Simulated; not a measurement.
# What PBE and CCSD(T) cost for C5H12BN

C5H12BN has 19 atoms, and is taken here as neutral and with spin multiplicity 1. A run at the CCSD(T)/def2-TZVPP level (385 basis functions) took 14 s, on one NVIDIA H100 GPU and 4 threads of an AMD EPYC 7R13 (Zen 3). Every run below took under a minute.

Neighbour distances include: C–N 1.25 Å, B–N 1.37 Å, C–C 1.50 Å, B–C 1.58 Å. The geometry need not be a minimum. Single points, computed with an electronic-structure code.

| Method | Basis | Energy (hartree) | Correlation energy (hartree) | HOMO–LUMO gap (eV) | Wall time | Hardware | Notes |
| --- | --- | --- | --- | --- | --- | --- | --- |
| LDA | def2-TZVPP (385 functions) | −274.89942 | – | – | 2.1 s | 1 × NVIDIA H100 + 4 threads, AMD EPYC 7R13 (Zen 3) |  |
| PBE-D4 | def2-TZVPP (385 functions) | −277.13129 | – | – | 2.5 s | 1 × NVIDIA H100 + 4 threads, AMD EPYC 7R13 (Zen 3) |  |
| B97M-V | def2-TZVPP (385 functions) | −277.52040 | – | – | 6.0 s | 1 × NVIDIA H100 + 4 threads, AMD EPYC 7R13 (Zen 3) |  |
| r²SCAN-D4 | def2-TZVPP (385 functions) | −277.33827 | – | – | 3.6 s | 1 × NVIDIA H100 + 4 threads, AMD EPYC 7R13 (Zen 3) |  |
| HF | STO-3G (47 functions) | −272.17955 | – | – | 0.25 s | 4 threads, AMD EPYC 7R13 (Zen 3) |  |
| B3LYP-D4 | def2-TZVPP (385 functions) | −277.54921 | – | – | 3.2 s | 1 × NVIDIA H100 + 4 threads, AMD EPYC 7R13 (Zen 3) |  |
| PBE0-D4 | def2-TZVPP (385 functions) | −277.17222 | – | 7.07 | 4.5 s | 1 × NVIDIA H100 + 4 threads, AMD EPYC 7R13 (Zen 3) |  |
| ωB97M-V | def2-TZVPP (385 functions) | −277.35853 | – | – | 3.3 s | 1 × NVIDIA H100 + 4 threads, AMD EPYC 7R13 (Zen 3) |  |
| B2PLYP | def2-TZVPP (385 functions) | −277.24681 | – | – | 4.2 s | 1 × NVIDIA H100 + 4 threads, AMD EPYC 7R13 (Zen 3) | 7 frozen orbitals |
| MP2 | def2-QZVPP (759 functions) | −276.85908 | −1.23905 | – | 6.0 s | 1 × NVIDIA H100 + 4 threads, AMD EPYC 7R13 (Zen 3) | 7 frozen orbitals |
| RPA@PBE | def2-TZVPP (385 functions) | −277.48731 | −1.94865 | – | 4.1 s | 1 × NVIDIA H100 + 4 threads, AMD EPYC 7R13 (Zen 3) | 7 frozen orbitals |
| CCSD(T) | def2-TZVPP (385 functions) | −276.88882 | −1.28162 | – | 14 s | 1 × NVIDIA H100 + 4 threads, AMD EPYC 7R13 (Zen 3) | 7 frozen orbitals |

No ratio to PBE-D4/def2-TZVPP is drawn for the higher levels, because of different settings or a GPU on a shared host.

The CCSD(T)/def2-TZVPP run was launched with `dft run in.yaml --threads 4 --pin off --events-out ev --progress --plain --max-ram 46080MiB --backend cuda --devices 0, --max-vram 37GiB`.

Times are wall-clock times, each measured once on a host shared with other jobs, which makes it rough. Other jobs may have used the GPU too. The times of the program are those of a development build of December 2026. Unless noted, its times include a search for a lower state from other starts. The results hold for the settings shown, and need not be converged.
